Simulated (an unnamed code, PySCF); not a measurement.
# How long does PBE0 take for C3H3F3Se?

C3H3F3Se (SMILES FC(F)=C(F)C[SeH]) has 10 atoms, and is taken here as neutral and with spin multiplicity 1. A TDDFT calculation at the PBE0/def2-SVPD level (194 basis functions) took 33 s in PySCF, on 1 thread of an Arm Neoverse V1.

Neighbour distances include: C–Se 2.00 Å, C–F 1.32 to 1.34 Å, C–C 1.33 to 1.48 Å, Se–H 1.45 Å. Single points, run with the unnamed code. Each run used 4 threads of an Arm Neoverse V1.

| Method | Basis | Energy (hartree) | Notes |
| --- | --- | --- | --- |
| r²SCAN-D4 | def2-SVP (131 functions) | −2816.34691 | no search from other starts |
| HF | STO-3G (51 functions) | −2781.58061 |  |

Neighbour distances include: C–Se 2.00 Å, C–F 1.32 to 1.34 Å, C–C 1.33 to 1.48 Å, Se–H 1.45 Å. TDDFT calculation with polarisability, run with PySCF 2.14.0 (with in-house routines). Settings: def2-SVPD (194 functions); density fitting. PBE0 (6 singlets and 2 triplets) took 33 s on 1 thread of an Arm Neoverse V1. Result: lowest singlet excitation 4.57 eV, HOMO–LUMO gap 6.01 eV.

The r²SCAN-D4/def2-SVP run was launched with `dft run input.yaml --threads 4 --pin off --max-ram 7830MiB --events-out events.jsonl --progress --plain --runs-dir runs`.

Each time is the wall time of a single run on a shared host, where other jobs can slow it. The unnamed code was a development build of December 2026. Results belong to these settings; their convergence is not shown here.
